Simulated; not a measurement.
Timings for C2H5BrSi: BHLYP and PBE0

C2H5BrSi has 9 atoms, and is taken here with a charge of +1 and with spin multiplicity 2. A run at the PBE0/def2-TZVPD level (219 basis functions) took 46 s, on 2 threads of an Arm Neoverse V1. Every run below took under a minute.

Neighbour distances include: Si–Br 2.25 Å, Si–C 1.87 Å, C–C 1.35 Å, Si–H 1.50 Å. Single point, run with an electronic-structure code. Settings: def2-TZVPD (219 functions); unrestricted. PBE0 took 46 s on 2 threads of an Arm Neoverse V1. Result: energy −2942.03773 hartree.

Another geometry was used too. Neighbour distances include: Si–Br 2.23 Å, Si–C 1.85 Å, C–C 1.33 Å, Si–H 1.48 Å. Single point with forces, computed with an electronic-structure code. Settings: 6-31G (68 functions); unrestricted. BHLYP-D3(BJ)-ATM took 3.1 s on 4 threads of an Intel Xeon at 2.6 GHz. Result: energy −2942.00721 hartree.

The PBE0/def2-TZVPD run was launched with:
    dft run input.yaml --threads 2 --pin off --max-ram 4350MiB --events-out events.jsonl --progress --plain --runs-dir runs

Times are wall-clock times, each measured once on a shared host, where other jobs can slow it. The times of the program are those of a development build of December 2026. Unless noted, its times include a search for a lower state from other starts. The results hold for the settings shown, and need not be converged.
